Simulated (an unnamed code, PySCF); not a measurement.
# Timings for C4H5NS: PBE, CCSD(T) and more

C4H5NS has 11 atoms, and is taken here with a charge of +1 and with spin multiplicity 2. A run at the CCSD(T)/def2-TZVPP level (267 basis functions) took 30 s in the unnamed code, on one NVIDIA H100 GPU and 2 threads of an AMD EPYC 7R13 (Zen 3).

Neighbour distances: C–S 1.72 Å, C–N 1.29 to 1.36 Å, C–C 1.36 to 1.49 Å, C–H 1.08 to 1.09 Å. Single points, computed with the unnamed code. Settings: unrestricted.

| Method | Basis | Energy (hartree) | Correlation energy (hartree) | Wall time | Hardware | Notes |
| --- | --- | --- | --- | --- | --- | --- |
| PBE-D4 | def2-TZVPP (267 functions) | −607.71227 | – | 11 s | 2 threads, AMD EPYC 7R13 (Zen 3) |  |
| r²SCAN-D4 | def2-TZVPP (267 functions) | −607.99283 | – | 19 s | 2 threads, AMD EPYC 7R13 (Zen 3) |  |
| B3LYP-D4 | def2-TZVPP (267 functions) | −608.16704 | – | 16 s | 2 threads, AMD EPYC 7R13 (Zen 3) |  |
| PBE0-D4 | def2-TZVPP (267 functions) | −607.75517 | – | 17 s | 2 threads, AMD EPYC 7R13 (Zen 3) |  |
| ωB97M-V | def2-TZVPP (267 functions) | −608.02781 | – | 45 s | 2 threads, AMD EPYC 7R13 (Zen 3) |  |
| B2PLYP | def2-TZVPP (267 functions) | −607.82401 | – | 20 s | 2 threads, AMD EPYC 7R13 (Zen 3) | 10 frozen orbitals |
| MP2 | def2-QZVPP (505 functions) | −607.19557 | −1.02112 | 17 s | 1 × NVIDIA H100 + 2 threads, AMD EPYC 7R13 (Zen 3) | 10 frozen orbitals |
| RPA@HF | aug-pcseg-2 (395 functions) | −607.26482 | −1.12204 | 4.3 min | 4 threads, Arm Neoverse V1 | 10 frozen orbitals |
| CCSD(T) | def2-TZVPP (267 functions) | −607.20489 | −1.05072 | 30 s | 1 × NVIDIA H100 + 2 threads, AMD EPYC 7R13 (Zen 3) | 10 frozen orbitals |

No ratio to PBE-D4/def2-TZVPP is drawn for the higher levels, because of different hardware or settings or searches for a lower state.

Another geometry was used too. Neighbour distances: C–S 1.74 Å, C–N 1.28 to 1.35 Å, C–C 1.36 to 1.48 Å, C–H 1.07 to 1.09 Å. Single points, computed with PySCF 2.14.0. Settings: cc-pVDZ (113 functions); unrestricted. Each one ran with 1 thread of an Intel Xeon Platinum 8488C (Sapphire Rapids).

| Method | Energy (hartree) | Notes |
| --- | --- | --- |
| revPBE | −607.93276 |  |
| r²SCAN | −607.91316 |  |
| B3LYP | −608.06717 |  |
| B2PLYP | −607.68950 | 10 frozen orbitals |

The CCSD(T)/def2-TZVPP run was launched with `dft run in.yaml --threads 2 --pin off --events-out ev --progress --plain --max-ram 22528MiB --backend cuda --devices 0, --max-vram 18GiB`.

Each time is the wall time of a single run on a host shared with other jobs, which makes it rough. Other jobs may have used the GPU too. The times of the unnamed code are those of a development build of December 2026. Unless noted, its times include a search for a lower state from other starts. The results hold for the settings shown, and need not be converged.
